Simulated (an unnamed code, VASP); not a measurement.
# Hf3Si4AsO15 at 3 levels of theory: results, times and hardware

The system is a supercell of composition Hf3Si4AsO15 with a charge of +1 per cell. A run at the HSE06 level (23 atoms, 1×1×1 shifted k mesh) finished in 9.8 s in the unnamed code, on one NVIDIA H100 GPU and 2 threads of an AMD EPYC 7R13 (Zen 3), building on an earlier run.

Cell: 23 atoms, edges of 6.647, 6.647 and 6.015 Å, angles of 90°, 11.55 Å³ per atom. Single points with forces, computed with the unnamed code. Settings: a 1×1×1 shifted k mesh; no spin polarisation. Each one ran with one NVIDIA H100 GPU and 2 threads of an AMD EPYC 7R13 (Zen 3).

| Method | Basis | Gap (eV) | Largest force (eV/Å) | Wall time | Notes |
| --- | --- | --- | --- | --- | --- |
| PBE | PAW (an earlier set), 550 eV | 4.11 | 0.021 | 2.8 s |  |
| r²SCAN | PAW (an earlier set), 500 eV | 4.45 | 0.726 | 5.6 s |  |
| HSE06 | PAW (an earlier set), 420 eV | 5.53 | 0.897 | 9.8 s | started from an earlier run; also populations and analysis of states |

No ratio to PBE is drawn for r²SCAN or HSE06, since the runs differ in settings.

The cell is the same as above. Single points with forces and stress, run with VASP 6.6.1. Settings: no spin polarisation.

| Method | Basis | k mesh | Largest force (eV/Å) | Hardware | Notes |
| --- | --- | --- | --- | --- | --- |
| PBE | PAW (As, Hf_pv, O, Si), 520 eV | 1×1×1 | 0.752 | 1 MPI rank, Intel Xeon |  |
| r²SCAN | PAW (As, Hf_pv, O, Si), 580 eV | 1×1×1 shifted | 0.592 | 1 MPI rank, AMD EPYC (Zen 5) | symmetry off; also fields on a grid |
| HSE06 | PAW (As, Hf_pv, O, Si), 520 eV | 1×1×1 shifted | 0.722 | 1 MPI rank, AMD EPYC (Zen 5) | PRECFOCK = Fast; symmetry off; also fields on a grid |

The forces show that the atoms are well away from equilibrium.

Each step of the HSE06 (VASP) run was launched with `mpirun -np 1 vasp_std > vasp.out`.

Times are wall-clock times, each measured once on a host shared with other jobs, which makes it rough. Other jobs may have used the GPU too. The times of the unnamed code are those of a development build of December 2026. Gaps lie between the cell's highest filled and lowest empty level on the k mesh. The 1×1×1 mesh is coarse, and a denser one would cost more. Results belong to these settings; their convergence is not shown here.
